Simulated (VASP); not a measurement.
# CrNi at 2 levels of theory: results, times and hardware

The system is a crystal of composition CrNi. A run at the r²SCAN level (2 atoms, 10×10×10 k mesh) finished in 18 min in VASP, with 1 MPI rank on an Intel Xeon.

Cell: 2 atoms, space group R-3m, edges of 4.390 Å, angles of 32.9°, 11.13 Å³ per atom. Single points with forces and stress, computed with VASP 6.6.1. Hardware for each run: 1 MPI rank on an Intel Xeon.
- PBE (plane waves to 600 eV with PAW (Cr_pv, Ni); 24×24×24 mesh; no spin polarisation): 18 min; no gap, pressure 1.4 GPa
- r²SCAN (plane waves to 660 eV with PAW (Cr_pv, Ni); 10×10×10 mesh; spin-polarised; also populations): 18 min; no gap, pressure −5.3 GPa

No ratio is drawn from the two times, since the runs differ in settings. The time of r²SCAN includes a first step with PBE, which took 4.1 min.

Each step of the r²SCAN run was launched with `mpirun -np 1 vasp_std > vasp.out`.

Each time is the wall time of a single run on a host shared with other jobs, which makes it rough. Some runs may not have reached the lowest state. The results hold for the settings shown, and need not be converged.
